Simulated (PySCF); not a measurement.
What B97-2 and PBE0 cost for C2H16N2O2Si4

C2H16N2O2Si4 (SMILES C[SiH](O)N[SiH](C)N[SiH](O)[SiH3]) has 26 atoms, and is taken here as neutral and with spin multiplicity 1. An NMR calculation at the PBE0/6-31G* level (188 basis functions) finished in 43 s in PySCF, on 1 thread of an Arm Neoverse V1.

Neighbour distances include: Si–Si 2.30 Å, Si–O 1.63 Å, Si–N 1.72 to 1.74 Å, Si–C 1.89 to 1.90 Å. NMR calculations, computed with PySCF 2.14.0 (with in-house routines). Settings: 6-31G* (188 functions); density fitting. Each one ran with 1 thread of an Arm Neoverse V1.

Method  Mean C shielding (ppm)  Mean H shielding (ppm)  HOMO–LUMO gap (eV)  Wall time
B97-2   193.3                   30.60                   6.70                43 s
PBE0    194.0                   30.44                   6.94                43 s

Times are wall-clock times, each measured once on a host shared with other jobs, which makes it rough. The results hold for the settings shown, and need not be converged.
